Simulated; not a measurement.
# Si3H5: results and run times by method

Si3H5 has 8 atoms, and is taken here with a charge of +1 and with spin multiplicity 1. A run at the CCSD(T)/def2-TZVPP level (196 basis functions) took 11 s, on 4 threads of an AMD EPYC 7B13 (Zen 3), building on an earlier run. Every run below took under a minute.

Neighbour distances: Si–Si 2.30 to 2.39 Å, Si–H 1.48 to 1.51 Å. Single points, computed with an electronic-structure code. Settings: no search from other starts; started from an earlier run. Each one ran with 4 threads of an AMD EPYC 7B13 (Zen 3).
- PBE-D4 (def2-TZVP, 141 functions): 0.70 s; energy −870.69574 hartree, HOMO–LUMO gap 1.34 eV
- r²SCAN-D4 (def2-TZVP, 141 functions): 1.4 s; energy −871.05577 hartree, HOMO–LUMO gap 1.57 eV
- PBE0-D4 (def2-TZVP, 141 functions): 0.95 s; energy −870.77490 hartree, HOMO–LUMO gap 3.05 eV
- CCSD(T) (def2-TZVPP, 196 functions; 15 frozen orbitals): 11 s; energy −869.79114 hartree, correlation energy −0.41608 hartree

No ratio to PBE-D4/def2-TZVP is drawn for r²SCAN-D4/def2-TZVP, PBE0-D4/def2-TZVP or CCSD(T)/def2-TZVPP, because of different settings or a start from an earlier run.

The CCSD(T)/def2-TZVPP run was launched with `dft run in.yaml --threads 4 --pin off --events-out ev --progress --plain --max-ram 3916MiB`.

Each time is the wall time of a single run on a host shared with other jobs, which makes it rough. The program was a development build of December 2026, and later builds may differ in speed. Results belong to these settings; their convergence is not shown here.
